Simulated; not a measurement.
How long does CCSD(T) take for C2H6O2S2W?

C2H6O2S2W has 13 atoms, and is taken here as neutral and with spin multiplicity 1. A run at the CCSD(T)/def2-SVP level (154 basis functions) took 9.0 s, on one NVIDIA H100 GPU and 2 threads of an AMD EPYC 7R13 (Zen 3), building on an earlier run. Every run below took under a minute.

Neighbour distances: W–S 2.34 Å, W–O 1.72 Å, C–S 1.84 Å, C–H 1.10 Å. Single points, computed with an electronic-structure code. Settings: no search from other starts; core potential.

Method     Basis                       Energy (hartree)  Correlation energy (hartree)  HOMO–LUMO gap (eV)  Wall time  Hardware                                            Notes
BLYP-D4    def2-TZVP (274 functions)   −1094.03749       –                             3.21                7.0 s      1 × NVIDIA H100 + 2 threads, AMD EPYC 7R13 (Zen 3)  started from an earlier run
PBE-D4     def2-TZVP (274 functions)   −1093.53771       –                             3.25                9.0 s      1 × NVIDIA H100 + 2 threads, AMD EPYC 7R13 (Zen 3)  started from an earlier run
r²SCAN-D4  def2-TZVP (274 functions)   −1093.94444       –                             3.55                4.4 s      1 × NVIDIA H100 + 2 threads, AMD EPYC 7R13 (Zen 3)  started from an earlier run
PBE0-D4    def2-TZVP (274 functions)   −1093.52578       –                             5.02                4.9 s      1 × NVIDIA H100 + 2 threads, AMD EPYC 7R13 (Zen 3)  started from an earlier run
ωB97M-V    def2-mTZVP (184 functions)  −1093.76425       –                             –                   11 s       2 threads, AMD EPYC 7R13 (Zen 3)
MP2        def2-TZVP (274 functions)   −1092.27900       −1.63342                      –                   6.5 s      1 × NVIDIA H100 + 2 threads, AMD EPYC 7R13 (Zen 3)  14 frozen orbitals; started from an earlier run
RPA@PBE    def2-TZVP (274 functions)   −1092.96396       −2.43017                      –                   5.5 s      1 × NVIDIA H100 + 2 threads, AMD EPYC 7R13 (Zen 3)  14 frozen orbitals; started from an earlier run
CCSD(T)    def2-SVP (154 functions)    −1091.44599       −1.38790                      –                   9.0 s      1 × NVIDIA H100 + 2 threads, AMD EPYC 7R13 (Zen 3)  14 frozen orbitals; started from an earlier run

No ratio to PBE-D4/def2-TZVP is drawn for the higher levels, because of different hardware or settings or a start from an earlier run.

The CCSD(T)/def2-SVP run was launched with:
    dft run in.yaml --threads 2 --pin off --events-out ev --progress --plain --max-ram 32768MiB --backend cuda --devices 0, --max-vram 18GiB

Each time is the wall time of a single run on a shared host, where other jobs can slow it. Other jobs may have used the GPU too. The program was a development build of December 2026, and later builds may differ in speed. Results belong to these settings; their convergence is not shown here.
